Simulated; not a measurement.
# ZrCrAu2O3 at 2 levels of theory: results, times and hardware

The system is a crystal of composition ZrCrAu2O3. A run at the r²SCAN level (7 atoms, 12×12×2 k mesh) took 3.4 min, on 1 thread of an Arm Neoverse V1. Every run below took under ten minutes.

Cell: 7 atoms, space group P-6m2, edges of 3.103, 3.103 and 14.406 Å, angles of 90°, 90° and 120°, 17.16 Å³ per atom. Single points with forces, stress and populations, run with an electronic-structure code. Settings: a 12×12×2 k mesh; spin-polarised. Each one ran with 1 thread of an Arm Neoverse V1.

| Method | Basis | Gap (eV) | Pressure (GPa) | Largest force (eV/Å) | Net moment (μB) | Wall time | Notes |
| --- | --- | --- | --- | --- | --- | --- | --- |
| PBE | PAW, 420 eV | none | 0.0 | 0.002 | 2.81 | 5.9 min | also bands on a path, DOS, Bader charges and fields on a grid |
| r²SCAN | PAW, 500 eV | none | −0.1 | 0.284 | 3.55 | 3.4 min |  |

No cost ratio is given, since the runs differ in settings.

The r²SCAN run was launched with `dft run input.yaml --threads 1 --pin off --max-ram 2560MiB --backend cpu --events-out ev --progress --plain --runs-dir out`.

Times are wall-clock times, each measured once on a shared host, where other jobs can slow it. The program was a development build of December 2026, and later builds may differ in speed. With spin, its times can include a search for a lower state. Some runs may not have reached the lowest state. The results hold for the settings shown, and need not be converged.
